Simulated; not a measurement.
# NaSiNH3Br at 4 levels of theory: results, times and hardware

NaSiNH3Br has 7 atoms, and is taken here as neutral and with spin multiplicity 1. A run at the CCSD(T)/def2-SVP level (94 basis functions) took 13 s, on 1 thread of an Arm Neoverse V1. Every run below took under a minute.

Neighbour distances include: Si–Br 2.35 Å, Na–Br 2.83 Å, Na–Si 3.09 Å, Si–N 1.67 Å. Single points, run with an electronic-structure code. Each run used 1 thread of an Arm Neoverse V1.
- PBE0 (def2-TZVPD, 199 functions; also forces): 17 s; energy −3082.03994 hartree, HOMO–LUMO gap 4.65 eV, dipole 5.75 D
- MP2 (def2-TZVPP, 195 functions; 16 frozen orbitals): 8.4 s; energy −3080.32031 hartree, correlation energy −0.79141 hartree
- CCSD(T) (def2-SVP, 94 functions; 16 frozen orbitals): 13 s; energy −3079.52849 hartree, correlation energy −0.54757 hartree

No ratio to PBE0/def2-TZVPD is drawn for MP2/def2-TZVPP or CCSD(T)/def2-SVP, since the runs differ in settings.

Another geometry was used too. Neighbour distances include: Si–Br 2.36 Å, Na–Br 2.68 Å, Na–Si 3.07 Å, Si–N 1.66 Å. Single point, computed with an electronic-structure code. Settings: def2-SVP (94 functions); no search from other starts. r²SCAN-D4 took 3.6 s on 1 thread of an Arm Neoverse V1. Result: energy −3081.98836 hartree.

The CCSD(T)/def2-SVP run was launched with `dft run input.yaml --threads 1 --pin off --max-ram 2610MiB --events-out events.jsonl --progress --plain --runs-dir runs`.

Times are wall-clock times, each measured once on a host shared with other jobs, which makes it rough. The program was a development build of December 2026, and later builds may differ in speed. Unless noted, its times include a search for a lower state from other starts. The results hold for the settings shown, and need not be converged.
